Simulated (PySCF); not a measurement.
# The cost of calculations on C14H7N3O2

C14H7N3O2 (SMILES O=C1Nc2c(c3cccnc3c3ncccc23)C1=O) has 26 atoms, and is taken here as neutral and with spin multiplicity 1. An NMR calculation at the B3LYP/pcSseg-1 level (358 basis functions) took 3.3 min in PySCF, on 1 thread of an Intel Xeon at 2.3 GHz.

Neighbour distances include: C–O 1.20 to 1.21 Å, C–N 1.31 to 1.38 Å, C–C 1.37 to 1.56 Å, N–H 1.01 Å. NMR calculations, run with PySCF 2.14.0 (with in-house routines). Settings: pcSseg-1 (358 functions); density fitting. Each one ran with 1 thread of an Intel Xeon at 2.3 GHz.

| Method | Mean C shielding (ppm) | Mean H shielding (ppm) | HOMO–LUMO gap (eV) | Wall time | Notes |
| --- | --- | --- | --- | --- | --- |
| PBE | 41.6 | 23.18 | 1.65 | 4.7 min |  |
| B3LYP | 37.6 | 23.35 | 3.25 | 3.3 min |  |
| PBE0 | 43.4 | 23.09 | 3.59 | 4.0 min | also fields on a grid |

With matching settings and hardware, B3LYP took about 0.71 times as long as PBE. A ratio under one can come from fewer iterations or a quieter host. No ratio to PBE is drawn for PBE0, since the runs differ in settings.

Times are wall-clock times, each measured once on a shared host, where other jobs can slow it. Results belong to these settings; their convergence is not shown here.
